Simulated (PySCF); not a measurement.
# EuNH3Cl3 at 4 levels of theory: results, times and hardware

EuNH3Cl3 has 8 atoms, and is taken here as neutral and with spin multiplicity 1. A run at the B3LYP level (116 basis functions) finished in 7.6 s in PySCF, on 2 threads of an Arm Neoverse V1, building on an earlier run. Every run below took under a minute.

Neighbour distances: Eu–Cl 2.54 Å, Eu–N 2.50 Å, N–H 1.02 Å. Single points with forces, computed with PySCF 2.14.0. Settings: Eu lcecp-1-SVP with ECP52, Cl def2-SVP, N def2-SVP, H def2-SVP (116 functions); density fitting; 6 f electrons in the core, outside the multiplicity; started from an earlier run. Each one ran with 2 threads of an Arm Neoverse V1.
- PBE: 7.6 s; energy −1471.68553 hartree, HOMO–LUMO gap 5.17 eV, dipole 4.94 D
- revPBE: 7.6 s; energy −1472.07409 hartree, HOMO–LUMO gap 5.22 eV, dipole 4.92 D
- B3LYP: 7.6 s; energy −1472.37332 hartree, HOMO–LUMO gap 6.60 eV, dipole 4.93 D
- CAM-B3LYP: 10 s; energy −1472.29220 hartree, HOMO–LUMO gap 9.19 eV, dipole 4.96 D

No ratio to PBE is drawn for B3LYP or CAM-B3LYP, because of a start from an earlier run.

The B3LYP run was launched with `OMP_NUM_THREADS=2 python run.py`.

Each time is the wall time of a single run on a host shared with other jobs, which makes it rough. The results hold for the settings shown, and need not be converged.
